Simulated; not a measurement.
# CH7N2: results and run times by method

CH7N2 (SMILES C=[NH2+].N) has 10 atoms, and is taken here with a charge of +1 and with spin multiplicity 1. A run at the r²SCAN-D4/def2-SVP level (77 basis functions) finished in 3.6 s, on 1 thread of an AMD EPYC (Zen 3).

Neighbour distances: C–N 1.27 Å, N–H 1.01 to 1.02 Å, C–H 1.08 Å. No bond of normal length joins CH4N and NH3, which come within 2.36 Å. Single points, run with an electronic-structure code. Each one ran with 1 thread of an AMD EPYC (Zen 3).
- r²SCAN-D4 (def2-SVP, 77 functions; no search from other starts): 3.6 s; energy −151.33604 hartree
- HF (STO-3G, 22 functions): 0.46 s; energy −148.69936 hartree

No cost ratio is given, since the runs differ in settings.

The r²SCAN-D4/def2-SVP run was launched with `dft run input.yaml --threads 1 --pin off --max-ram 2610MiB --events-out events.jsonl --progress --plain --runs-dir runs`.

Times are wall-clock times, each measured once on a shared host, where other jobs can slow it. The times of the program are those of a development build of December 2026. Unless noted, its times include a search for a lower state from other starts. The results hold for the settings shown, and need not be converged.
